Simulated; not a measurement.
# C5H6F2O: results and run times by method

C5H6F2O (SMILES O=C1CC(F)C1CF) has 14 atoms, and is taken here as neutral and with spin multiplicity 1. A run at the r²SCAN-D4/def2-SVP level (142 basis functions) took 1.7 s, on 4 threads of an Arm Neoverse V1.

Neighbour distances: C–F 1.37 Å, C–O 1.19 Å, C–C 1.52 to 1.55 Å, C–H 1.09 to 1.10 Å. Single points, run with an electronic-structure code. Each run used 4 threads of an Arm Neoverse V1.

| Method | Basis | Energy (hartree) | Wall time | Notes |
| --- | --- | --- | --- | --- |
| r²SCAN-D4 | def2-SVP (142 functions) | −468.41651 | 1.7 s | no search from other starts |
| HF | STO-3G (46 functions) | −460.40320 | 0.20 s |  |

No cost ratio is given, since the runs differ in settings.

The r²SCAN-D4/def2-SVP run was launched with `dft run input.yaml --threads 4 --pin off --max-ram 7830MiB --events-out events.jsonl --progress --plain --runs-dir runs`.

Times are wall-clock times, each measured once on a shared host, where other jobs can slow it. The program was a development build of December 2026, and later builds may differ in speed. Unless noted, its times include a search for a lower state from other starts. The results hold for the settings shown, and need not be converged.
